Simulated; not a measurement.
# Timings for C19H15Br: PBE and PBE0

C19H15Br has 35 atoms, and is taken here with a charge of −1 and with spin multiplicity 2. A run at the PBE0-D4/def2-TZVP level (727 basis functions) took 21 s, on one NVIDIA H100 GPU and 2 threads of an AMD EPYC 7R13 (Zen 3), building on an earlier run. Every run below took under a minute.

Neighbour distances: C–C 1.39 to 1.46 Å, C–H 1.09 to 1.10 Å. No bond of normal length joins Br and C19H15, which come within 3.06 Å. Single points, run with an electronic-structure code. Settings: def2-TZVP (727 functions); unrestricted; no search from other starts; density fitting; started from an earlier run. Hardware for each run: one NVIDIA H100 GPU and 2 threads of an AMD EPYC 7R13 (Zen 3).

| Method | Energy (hartree) | Wall time |
| --- | --- | --- |
| PBE-D4 | −3306.24053 | 18 s |
| PBE0-D4 | −3306.39071 | 21 s |

No cost ratio is given, because of a start from an earlier run. A busy host probably lengthened the runs of PBE-D4 and PBE0-D4.

The PBE0-D4 run was launched with `dft run in.yaml --threads 2 --pin off --events-out ev --progress --plain --max-ram 32768MiB --backend cuda --devices 0, --max-vram 18GiB`.

Each time is the wall time of a single run on a shared host, where other jobs can slow it. Other jobs may have used the GPU too. The times of the program are those of a development build of December 2026. The results hold for the settings shown, and need not be converged.
